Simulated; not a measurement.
# What PBE and PBE0 cost for C3H9CeN6

C3H9CeN6 has 19 atoms, and is taken here with a charge of +1 and with spin multiplicity 1. A run at the PBE0-D4/def2-TZVP level (426 basis functions) needed 49 s, on 4 threads of an Arm Neoverse V1. Every run below took under a minute.

Neighbour distances include: Ce–N 2.48 Å, Ce–C 2.88 Å, C–N 1.33 Å, N–H 1.02 Å. Single points, computed with an electronic-structure code. Settings: def2-TZVP (426 functions); no search from other starts; core potential. Hardware for each run: 4 threads of an Arm Neoverse V1.

| Method | Energy (hartree) | HOMO–LUMO gap (eV) | Wall time | Notes |
| --- | --- | --- | --- | --- |
| PBE-D4 | −922.89243 | 0.80 | 18 s | started from an earlier run |
| PBE0-D4 | −922.84700 | 2.70 | 49 s |  |
| r²SCAN0-D4 | −923.13200 | 2.95 | 54 s | started from an earlier run |

No ratio to PBE-D4 is drawn for PBE0-D4 or r²SCAN0-D4, because of different settings or a start from an earlier run.

The PBE0-D4 run was launched with `dft run in.yaml --threads 4 --pin off --events-out ev --progress --plain --max-ram 6963MiB`.

Each time is the wall time of a single run on a host shared with other jobs, which makes it rough. The program was a development build of December 2026, and later builds may differ in speed. Results belong to these settings; their convergence is not shown here.
